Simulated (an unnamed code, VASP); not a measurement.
# Timings for Ga4SbAs3: PBE, HSE06 and more

The system is a crystal of composition Ga4SbAs3. A run at the HSE06 level (8 atoms, 4×4×4 k mesh) needed 3.4 min in the unnamed code, on 4 threads of an Arm Neoverse V1.

Cell: 8 atoms, space group P-43m, edges of 5.787 Å, angles of 90°, 24.23 Å³ per atom. Single points with forces, stress and bands on a path, computed with the unnamed code. Settings: a 4×4×4 k mesh; no spin polarisation. Hardware for each run: 4 threads of an Arm Neoverse V1.
- PBE (plane waves to 420 eV with PAW): 15 s; gap 0.03 eV, pressure 2.5 GPa, largest force 0.031 eV/Å
- r²SCAN (plane waves to 500 eV with PAW): 9.7 s; gap 0.43 eV, pressure 0.0 GPa, largest force 0.001 eV/Å
- HSE06 (plane waves to 420 eV with PAW): 3.4 min; gap 0.78 eV, pressure 0.4 GPa, largest force 0.008 eV/Å

No ratio to PBE is drawn for r²SCAN or HSE06, since the runs differ in settings. The gap is 0.75 eV wider with HSE06 than with PBE.

Starting cell: 8 atoms, space group P-43m, edges of 5.869 Å, angles of 90°, 25.27 Å³ per atom. Relaxation of cell and atoms, computed with VASP 6.6.1. Settings: plane waves to 600 eV with PAW (As, Ga_d, Sb); a 4×4×4 k mesh; no spin polarisation; r²SCAN. Result: relaxed volume 24.25 Å³/atom, gap 0.41 eV.

The HSE06 run was launched with `dft run input.yaml --threads 4 --pin off --max-ram 6451MiB --backend cpu --events-out ev --progress --plain --runs-dir out`.

Each time is the wall time of a single run on a shared host, where other jobs can slow it. The times of the unnamed code are those of a development build of December 2026. Gaps are read on the k mesh, which can miss the band edges. Results belong to these settings; their convergence is not shown here.
